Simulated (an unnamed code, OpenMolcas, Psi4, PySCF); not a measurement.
# C2H5Al at 16 levels of theory: results, times and hardware

C2H5Al has 8 atoms, and is taken here as neutral and with spin multiplicity 1. A run at the CCSD(T)/def2-TZVPP level (174 basis functions) needed 12 s in the unnamed code, on 2 threads of an AMD EPYC 7R13 (Zen 3).

Neighbour distances: Al–C 1.94 Å, C–C 1.34 Å, Al–H 1.59 Å, C–H 1.09 Å. Single points, run with the unnamed code. Each one ran with 2 threads of an AMD EPYC 7R13 (Zen 3).

| Method | Basis | Energy (hartree) | Correlation energy (hartree) | HOMO–LUMO gap (eV) | Wall time | Notes |
| --- | --- | --- | --- | --- | --- | --- |
| BLYP-D4 | def2-TZVPP (174 functions) | −321.61202 | – | – | 1.1 s |  |
| PBE-D4 | def2-TZVPP (174 functions) | −321.38766 | – | – | 1.1 s |  |
| B97M-V | def2-TZVPP (174 functions) | −321.58944 | – | – | 4.2 s |  |
| r²SCAN-D4 | def2-TZVPP (174 functions) | −321.55810 | – | – | 2.1 s |  |
| HF | STO-3G (24 functions) | −316.67251 | – | – | 0.10 s |  |
| B3LYP-D4 | def2-TZVPP (174 functions) | −321.67949 | – | – | 1.4 s |  |
| PBE0-D4 | def2-TZVPP (174 functions) | −321.42322 | – | 6.43 | 1.4 s |  |
| ωB97M-V | def2-TZVPP (174 functions) | −321.57376 | – | – | 4.1 s |  |
| B2PLYP | def2-TZVPP (174 functions) | −321.44667 | – | – | 2.3 s | 7 frozen orbitals |
| MP2 | def2-QZVPP (334 functions) | −321.00758 | −0.43332 | – | 8.0 s | 7 frozen orbitals |
| RPA@PBE | def2-TZVPP (174 functions) | −321.25932 | −0.72819 | – | 2.3 s | 7 frozen orbitals |
| CCSD(T) | def2-TZVPP (174 functions) | −321.02470 | −0.46123 | – | 12 s | 7 frozen orbitals |

At the same numerical settings on the same kind of machine, B2PLYP/def2-TZVPP took about 2.2 times as long as PBE-D4/def2-TZVPP, RPA@PBE/def2-TZVPP about 2.2 times and CCSD(T)/def2-TZVPP about 11 times. No ratio to PBE-D4/def2-TZVPP is drawn for MP2/def2-QZVPP, since the runs differ in settings.

Neighbour distances: Al–C 1.94 Å, C–C 1.34 Å, Al–H 1.59 Å, C–H 1.09 Å. Single points, run with PySCF 2.14.0. Settings: def2-SVPD (104 functions). Hardware for each run: 1 thread of an Intel Xeon at 2.7 GHz.

| Method | Energy (hartree) | Correlation energy (hartree) | HOMO–LUMO gap (eV) | Dipole (D) | Notes |
| --- | --- | --- | --- | --- | --- |
| PBE | −321.21415 | – | 4.31 | 0.93 |  |
| r²SCAN | −321.38746 | – | 4.84 | 0.93 |  |
| PBE0 | −321.25299 | – | 6.45 | 0.88 |  |
| B2PLYP | −321.25979 | – | – | – | 7 frozen orbitals |
| CCSD(T) | −320.79920 | −0.40325 | – | – | 7 frozen orbitals |

The geometry is the same as just above. Single points, computed with Psi4 1.11.

| Method | Basis | Energy (hartree) | Correlation energy (hartree) | HOMO–LUMO gap (eV) | Dipole (D) | Hardware | Notes |
| --- | --- | --- | --- | --- | --- | --- | --- |
| PBE | def2-SVPD (104 functions) | −321.21415 | – | 4.31 | 0.93 | 1 thread, AMD EPYC 9R45 (Zen 5) | also forces |
| r²SCAN | def2-SVPD (104 functions) | −321.38744 | – | 4.84 | 0.93 | 1 thread, Intel Xeon Platinum 8259CL (Cascade Lake) | also forces |
| CAM-B3LYP | def2-SVP (71 functions) | −321.41797 | – | 8.77 | 0.85 | 1 thread, AMD EPYC 7R43 (Zen 3) | density fitting |
| CCSD(T) | def2-SVPD (104 functions) | −320.79920 | −0.40325 | – | – | 1 thread, AMD EPYC 9R45 (Zen 5) | 7 frozen orbitals |

No ratio to PBE/def2-SVPD is drawn for r²SCAN/def2-SVPD, CAM-B3LYP/def2-SVP or CCSD(T)/def2-SVPD, since the runs differ in hardware or settings.

The geometry is the same as just above. Single points, run with OpenMolcas 26.06. Settings: def2-SVPD (104 functions). Hardware for each run: 1 thread of an Arm Neoverse V2.

| Method | Energy (hartree) | Correlation energy (hartree) | HOMO–LUMO gap (eV) | Dipole (D) | Notes |
| --- | --- | --- | --- | --- | --- |
| PBE | −321.21415 | – | 4.31 | 0.93 | also forces |
| r²SCAN | −321.38746 | – | 4.84 | 0.93 | also forces |
| HF | −320.39594 | – | 11.71 | 0.86 | also forces |
| PBE0 | −321.25299 | – | 6.45 | 0.88 | also forces |
| B2PLYP | −321.25979 | – | – | – | 7 frozen orbitals |
| MP2 | −320.74448 | −0.34854 | – | – | 7 frozen orbitals |
| CCSD(T) | −320.79920 | −0.40325 | – | – | 7 frozen orbitals; Cholesky decomposition |

The CCSD(T)/def2-TZVPP run was launched with `dft run in.yaml --threads 2 --pin off --events-out ev --progress --plain --max-ram 4352MiB`.

Times are wall-clock times, each measured once on a host shared with other jobs, which makes it rough. The unnamed code was a development build of December 2026, and later builds may differ in speed. Unless noted, its times include a search for a lower state from other starts. Results belong to these settings; their convergence is not shown here.
